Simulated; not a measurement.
# Cd2H4O2: results and run times by method

Cd2H4O2 has 8 atoms, and is taken here as neutral and with spin multiplicity 3, which need not be its ground state. A run at the PBE0-D4/def2-TZVP level (166 basis functions) finished in 53 s, on 4 threads of an Intel Xeon at 2.5 GHz. Every run below took under five minutes.

Neighbour distances: Cd–Cd 3.44 Å, Cd–O 2.16 Å, Cd–H 1.67 Å, O–H 0.96 Å. Single points, run with an electronic-structure code. Settings: def2-TZVP (166 functions); unrestricted; no search from other starts; core potential. Each one ran with 4 threads of an Intel Xeon at 2.5 GHz.
- PBE-D4 (started from an earlier run): 20 s; energy −488.15179 hartree
- r²SCAN-D4 (started from an earlier run): 64 s; energy −488.33896 hartree
- PBE0-D4: 53 s; energy −488.10431 hartree

No ratio to PBE-D4 is drawn for r²SCAN-D4 or PBE0-D4, because of different settings or a start from an earlier run.

The PBE0-D4 run was launched with `dft run in.yaml --threads 4 --pin off --events-out ev --progress --plain --max-ram 3916MiB`.

Times are wall-clock times, each measured once on a host shared with other jobs, which makes it rough. The times of the program are those of a development build of December 2026. Results belong to these settings; their convergence is not shown here.
